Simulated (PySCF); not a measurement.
# C2H12N2Si: results and run times by method

C2H12N2Si has 17 atoms, and is taken here as neutral and with spin multiplicity 1. A run at the CCSD(T)/def2-SVP level (134 basis functions) finished in 1.9 min in PySCF, on 8 threads of an Arm Neoverse N1.

Neighbour distances include: Si–N 1.93 to 2.01 Å, C–N 1.44 Å, Si–H 1.50 to 1.53 Å, N–H 1.01 to 1.16 Å. The geometry comes from a search for a transition state. Single points, run with PySCF 2.14.0. Settings: density fitting. Each run used 8 threads of an Arm Neoverse N1.

| Method | Basis | Energy (hartree) | Correlation energy (hartree) | HOMO–LUMO gap (eV) | Dipole (D) | Wall time | Notes |
| --- | --- | --- | --- | --- | --- | --- | --- |
| PBE-D4 | def2-TZVPP (334 functions) | −482.07374 | – | 3.99 | 3.11 | 25 s |  |
| SVWN5 | def2-TZVPP (334 functions) | −479.62314 | – | 3.91 | 3.09 | 20 s |  |
| r²SCAN-D4 | def2-TZVPP (334 functions) | −482.32980 | – | 4.75 | 3.17 | 55 s |  |
| B3LYP-D4 | def2-TZVPP (334 functions) | −482.52189 | – | 5.55 | 3.11 | 24 s |  |
| PBE0-D4 | def2-TZVPP (334 functions) | −482.12490 | – | 6.01 | 3.12 | 24 s |  |
| ωB97M-V | def2-TZVPP (334 functions) | −482.33474 | – | 9.67 | 3.13 | 94 s |  |
| PBE-QIDH | def2-TZVPP (334 functions) | −482.00590 | – | – | – | 23 s | 9 frozen orbitals |
| MP2 | def2-TZVPP (334 functions) | −481.53195 | −0.96654 | – | – | 7.2 s | 9 frozen orbitals |
| CCSD(T) | def2-SVP (134 functions) | −481.12071 | −0.87498 | – | – | 1.9 min | 9 frozen orbitals |

At the same numerical settings on the same kind of machine, r²SCAN-D4/def2-TZVPP took about 2.2 times as long as PBE-D4/def2-TZVPP, ωB97M-V/def2-TZVPP about 3.7 times and PBE-QIDH/def2-TZVPP about as long. No ratio to PBE-D4/def2-TZVPP is drawn for MP2/def2-TZVPP or CCSD(T)/def2-SVP, because of different settings or possibly different loads on the hosts.

The CCSD(T)/def2-SVP run was launched with `python input.py`.

Times are wall-clock times, each measured once on a shared host, where other jobs can slow it. The results hold for the settings shown, and need not be converged.
